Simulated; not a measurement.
# What PBE and CCSD(T) cost for C2H6BO

C2H6BO has 10 atoms, and is taken here with a charge of +1 and with spin multiplicity 1. A run at the CCSD(T)/def2-TZVPP level (208 basis functions) took 98 s, on 2 threads of an Arm Neoverse V1. Every run below took under five minutes.

Neighbour distances include: C–O 1.26 Å, B–C 1.53 to 1.56 Å, O–H 0.98 Å, C–H 1.09 to 1.11 Å. Single points, computed with an electronic-structure code. Settings: def2-TZVPP (208 functions). Each one ran with 2 threads of an Arm Neoverse V1.

| Method | Energy (hartree) | Correlation energy (hartree) | HOMO–LUMO gap (eV) | Wall time | Notes |
| --- | --- | --- | --- | --- | --- |
| PBE-D4 | −179.41480 | – | – | 2.6 s |  |
| r²SCAN-D4 | −179.53961 | – | – | 5.5 s |  |
| B3LYP-D4 | −179.66344 | – | – | 2.8 s |  |
| PBE0-D4 | −179.43100 | – | 6.39 | 3.1 s |  |
| ωB97M-V | −179.56073 | – | – | 10 s |  |
| CCSD(T) | −179.26620 | −0.70762 | – | 98 s | 4 frozen orbitals |

At the same numerical settings on the same kind of machine, r²SCAN-D4 took about 2.1 times as long as PBE-D4, ωB97M-V about 3.8 times and CCSD(T) about 37 times.

The CCSD(T) run was launched with `dft run in.yaml --threads 2 --pin off --events-out ev --progress --plain --max-ram 4352MiB`.

Each time is the wall time of a single run on a host shared with other jobs, which makes it rough. The program was a development build of December 2026, and later builds may differ in speed. Unless noted, its times include a search for a lower state from other starts. The results hold for the settings shown, and need not be converged.
